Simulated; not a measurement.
Timings for SiHCl: PBE, RPA@PBE and more

SiHCl has 3 atoms, and is taken here as neutral and with spin multiplicity 5, which need not be its ground state. A run at the RPA@PBE/cc-pVTZ level (82 basis functions) needed 9.5 s, on 1 thread of an AMD EPYC 7R13 (Zen 3). Every run below took under a minute.

Neighbour distances: Si–Cl 2.05 Å, Si–H 1.49 Å. Single points, computed with an electronic-structure code. Settings: cc-pVTZ (82 functions); unrestricted. Hardware for each run: 1 thread of an AMD EPYC 7R13 (Zen 3).

Method   Energy (hartree)  Correlation energy (hartree)  Dipole (D)  Wall time  Notes
PBE      −749.65448        –                             –           6.0 s
r²SCAN   −749.93450        –                             1.95        14 s       also forces
HF       −748.74727        –                             –           4.3 s
B3LYP    −750.01453        –                             –           4.0 s
r²SCAN0  −749.92547        –                             –           8.5 s
ωB97M-V  −749.92163        –                             2.77        17 s       also forces
B2PLYP   −749.72322        –                             –           6.0 s      10 frozen orbitals
RPA@PBE  −749.20269        −0.50024                      –           9.5 s      10 frozen orbitals

No ratio to PBE is drawn for the higher levels, because of different settings or searches for a lower state.

The RPA@PBE run was launched with:
    dft run in.yaml --threads 1 --pin off --events-out ev --progress --plain --max-ram 2816MiB --backend cpu

Times are wall-clock times, each measured once on a shared host, where other jobs can slow it. The times of the program are those of a development build of December 2026. Unless noted, its times include a search for a lower state from other starts. Results belong to these settings; their convergence is not shown here.
